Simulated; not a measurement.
# The cost of calculations on GaAl47N48

The system is a supercell of composition GaAl47N48. A run at the HSE06 level (96 atoms, 1×1×1 shifted k mesh) took 14 s, on one NVIDIA H100 GPU and 4 threads of an AMD EPYC 7R13 (Zen 3), building on an earlier run.

Cell: 96 atoms, edges of 10.842, 10.842 and 10.035 Å, angles of 90°, 90° and 120°, 10.64 Å³ per atom. Single points with forces, computed with an electronic-structure code. Settings: no spin polarisation. Each run used one NVIDIA H100 GPU and 4 threads of an AMD EPYC 7R13 (Zen 3).
- PBE (plane waves to 420 eV with PAW (an earlier set); 2×2×2 shifted mesh; started from an earlier run; also populations and analysis of states): 6.0 s; gap 4.75 eV, largest force 0.021 eV/Å
- r²SCAN (plane waves to 500 eV with PAW (an earlier set); 1×1×1 shifted mesh): 3.9 s; gap 5.85 eV, largest force 0.098 eV/Å
- HSE06 (plane waves to 420 eV with PAW (an earlier set); 1×1×1 shifted mesh; started from an earlier run; also populations and analysis of states): 14 s; gap 6.62 eV, largest force 0.105 eV/Å

No ratio to PBE is drawn for r²SCAN or HSE06, since the runs differ in settings.

Each time is the wall time of a single run on a host shared with other jobs, which makes it rough. Other jobs may have used the GPU too. The program was a development build of December 2026, and later builds may differ in speed. Gaps lie between the cell's highest filled and lowest empty level on the k mesh. The results hold for the settings shown, and need not be converged.
